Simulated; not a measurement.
# Ga12NO17: results and run times by method

The system is a supercell of composition Ga12NO17. A run at the HSE06 level (30 atoms, 1×1×1 shifted k mesh) needed 93 s, on 8 threads of an AMD EPYC 7R43 (Zen 3), building on an earlier run. Every run below took under five minutes.

Cell: 30 atoms, edges of 9.250, 5.877 and 6.416 Å, angles of 103.3°, 103.9° and 90°, 10.96 Å³ per atom. Single points with forces, run with an electronic-structure code. Settings: a 1×1×1 shifted k mesh; spin-polarised; total moment held. Hardware for each run: 8 threads of an AMD EPYC 7R43 (Zen 3).
- PBE (plane waves to 550 eV with PAW (an earlier set)): 7.8 s; gap 0.72 eV, largest force 0.020 eV/Å, net moment 1.00 μB
- r²SCAN (plane waves to 500 eV with PAW (an earlier set)): 11 s; gap 1.40 eV, largest force 0.356 eV/Å, net moment 1.00 μB
- HSE06 (plane waves to 420 eV with PAW (an earlier set); started from an earlier run; also populations, field gradients and analysis of states): 93 s; gap 2.56 eV, largest force 0.530 eV/Å, net moment 1.00 μB

No ratio to PBE is drawn for r²SCAN or HSE06, since the runs differ in settings. At one k point in this cell, the results of HSE06 may be off.

The HSE06 run was launched with `dft run input.yaml --threads 8 --pin off --max-ram 19783MiB --backend cpu --events-out ev --progress --plain --runs-dir out`.

Each time is the wall time of a single run on a shared host, where other jobs can slow it. The times of the program are those of a development build of December 2026. With spin, its times can include a search for a lower state. Gaps lie between the cell's highest filled and lowest empty level on the k mesh. The 1×1×1 mesh is coarse, and a denser one would cost more. Results belong to these settings; their convergence is not shown here.
